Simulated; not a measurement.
# MgCr4FeO8: results and run times by method

The system is a crystal of composition MgCr4FeO8. A run at the r²SCAN level (14 atoms, 7×7×7 k mesh) took 8.7 min, on 1 thread of an Arm Neoverse V2. Every run below took under ten minutes.

Cell: 14 atoms, space group F-43m, edges of 6.022 Å, angles of 60°, 11.03 Å³ per atom. Single points with forces, stress, populations and field gradients, run with an electronic-structure code. Settings: a 7×7×7 k mesh; spin-polarised. Each run used 1 thread of an Arm Neoverse V2.

| Method | Basis | Gap (eV) | Pressure (GPa) | Largest force (eV/Å) | Net moment (μB) | Wall time | Notes |
| --- | --- | --- | --- | --- | --- | --- | --- |
| PBE | PAW, 420 eV | none | −7.3 | 0.299 | 4.00 | 7.5 min |  |
| r²SCAN | PAW, 500 eV | none | −10.6 | – | 8.00 | 8.7 min | also fields on a grid |

No cost ratio is given, since the runs differ in settings.

The r²SCAN run was launched with `dft run input.yaml --threads 1 --pin off --max-ram 3072MiB --backend cpu --events-out ev --progress --plain --runs-dir out`.

Each time is the wall time of a single run on a host shared with other jobs, which makes it rough. The program was a development build of December 2026, and later builds may differ in speed. With spin, its times can include a search for a lower state. Some runs may not have reached the lowest state. Results belong to these settings; their convergence is not shown here.
